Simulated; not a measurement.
# What r²SCAN and CCSD(T) cost for GeSi2H5F

GeSi2H5F (SMILES F[SiH2][Ge][SiH3]) has 9 atoms, and is taken here as neutral and with spin multiplicity 1. A run at the CCSD(T)/def2-SVP level (107 basis functions) took 12 s, on 2 threads of an Intel Xeon Platinum 8259CL (Cascade Lake). Every run below took under a minute.

Neighbour distances: Ge–Si 2.43 to 2.45 Å, Si–F 1.64 Å, Si–H 1.49 to 1.50 Å. Single points, run with an electronic-structure code. Hardware for each run: 2 threads of an Intel Xeon Platinum 8259CL (Cascade Lake).

| Method | Basis | Energy (hartree) | Correlation energy (hartree) | HOMO–LUMO gap (eV) | Dipole (D) | Wall time | Notes |
| --- | --- | --- | --- | --- | --- | --- | --- |
| PBE0 | def2-TZVPD (225 functions) | −2758.31845 | – | 3.24 | 1.62 | 13 s | also forces |
| MP2 | def2-TZVPP (233 functions) | −2756.40311 | −0.73070 | – | – | 8.7 s | 20 frozen orbitals |
| CCSD(T) | def2-SVP (107 functions) | −2755.72245 | −0.65525 | – | – | 12 s | 20 frozen orbitals |

No ratio to PBE0/def2-TZVPD is drawn for MP2/def2-TZVPP or CCSD(T)/def2-SVP, since the runs differ in settings.

Another geometry was used too. Neighbour distances: Ge–Si 2.40 to 2.41 Å, Si–F 1.64 Å, Si–H 1.47 to 1.48 Å. Single point, run with an electronic-structure code. Settings: def2-SVP (107 functions); no search from other starts. r²SCAN-D4 took 2.6 s on 2 threads of an Intel Xeon Platinum 8259CL (Cascade Lake). Result: energy −2758.21032 hartree, HOMO–LUMO gap 1.56 eV.

The CCSD(T)/def2-SVP run was launched with `dft run input.yaml --threads 2 --pin off --max-ram 4350MiB --events-out events.jsonl --progress --plain --runs-dir runs`.

Times are wall-clock times, each measured once on a shared host, where other jobs can slow it. The times of the program are those of a development build of December 2026. Unless noted, its times include a search for a lower state from other starts. Results belong to these settings; their convergence is not shown here.
